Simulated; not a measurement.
What PBE and CCSD(T) cost for C2H4S2

C2H4S2 (SMILES C.S=C=S) has 8 atoms, and is taken here as neutral and with spin multiplicity 1. A run at the CCSD(T)/def2-TZVPPD level (244 basis functions) finished in 66 s, on 4 threads of an Arm Neoverse V1. Every run below took under five minutes.

Neighbour distances: C–S 1.55 Å, C–H 1.09 Å. No bond of normal length joins CH4 and CS2, which come within 3.33 Å. Single points, computed with an electronic-structure code. Each one ran with 4 threads of an Arm Neoverse V1.

Method     Basis                        Energy (hartree)  Correlation energy (hartree)  HOMO–LUMO gap (eV)  Wall time  Notes
BLYP-D4    def2-TZVPPD (244 functions)  −875.04627        –                             –                   2.0 s
PBE-D4     def2-TZVPPD (244 functions)  −874.62461        –                             –                   1.8 s
B97M-V     def2-TZVPPD (244 functions)  −874.86696        –                             –                   6.5 s
r²SCAN-D4  def2-TZVPPD (244 functions)  −874.96441        –                             –                   3.4 s
HF         STO-3G (32 functions)        −863.44989        –                             –                   0.10 s
B3LYP-D4   def2-TZVPPD (244 functions)  −875.11373        –                             –                   2.6 s
PBE0-D4    def2-TZVPPD (244 functions)  −874.68679        –                             5.79                2.5 s
ωB97M-V    def2-TZVPPD (244 functions)  −874.97158        –                             –                   7.0 s
B2PLYP     def2-TZVPPD (244 functions)  −874.74216        –                             –                   4.4 s      12 frozen orbitals
MP2        def2-QZVPPD (416 functions)  −873.94318        −0.74573                      –                   15 s       12 frozen orbitals
CCSD(T)    def2-TZVPPD (244 functions)  −873.94446        −0.77181                      –                   66 s       12 frozen orbitals

On like hardware and at like settings, ωB97M-V/def2-TZVPPD took about 4.0 times as long as PBE-D4/def2-TZVPPD, B2PLYP/def2-TZVPPD about 2.5 times and CCSD(T)/def2-TZVPPD about 38 times. No ratio to PBE-D4/def2-TZVPPD is drawn for MP2/def2-QZVPPD, since the runs differ in settings.

The CCSD(T)/def2-TZVPPD run was launched with:
    dft run in.yaml --threads 4 --pin off --events-out ev --progress --plain --max-ram 9574MiB

Times are wall-clock times, each measured once on a shared host, where other jobs can slow it. The program was a development build of December 2026, and later builds may differ in speed. Unless noted, its times include a search for a lower state from other starts. Results belong to these settings; their convergence is not shown here.
